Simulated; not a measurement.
# GaBGeHF at 2 levels of theory: results, times and hardware

GaBGeHF (SMILES F[B][Ge][Ga].[H]) has 5 atoms, and is taken here as neutral and with spin multiplicity 3, which need not be its ground state. A run at the r²SCAN-D4/def2-SVP level (97 basis functions) finished in 3.3 s, on 2 threads of an Intel Xeon Platinum 8259CL (Cascade Lake).

Neighbour distances: Ga–Ge 2.69 Å, B–Ge 1.90 Å, B–F 1.31 Å. No bond of normal length joins GaBGeF and H, which come within 1.99 Å. Single points, computed with an electronic-structure code. Settings: unrestricted. Each one ran with 2 threads of an Intel Xeon Platinum 8259CL (Cascade Lake).

| Method | Basis | Energy (hartree) | Wall time | Notes |
| --- | --- | --- | --- | --- |
| r²SCAN-D4 | def2-SVP (97 functions) | −4126.40986 | 3.3 s | no search from other starts |
| HF | STO-3G (47 functions) | −4075.63269 | 13 s |  |

No cost ratio is given, since the runs differ in settings. ⟨S²⟩ of the unrestricted determinant reaches 2.28, against 2.00 for a pure spin state.

The r²SCAN-D4/def2-SVP run was launched with `dft run input.yaml --threads 2 --pin off --max-ram 4350MiB --events-out events.jsonl --progress --plain --runs-dir runs`.

Times are wall-clock times, each measured once on a shared host, where other jobs can slow it. The times of the program are those of a development build of December 2026. Unless noted, its times include a search for a lower state from other starts. Results belong to these settings; their convergence is not shown here.
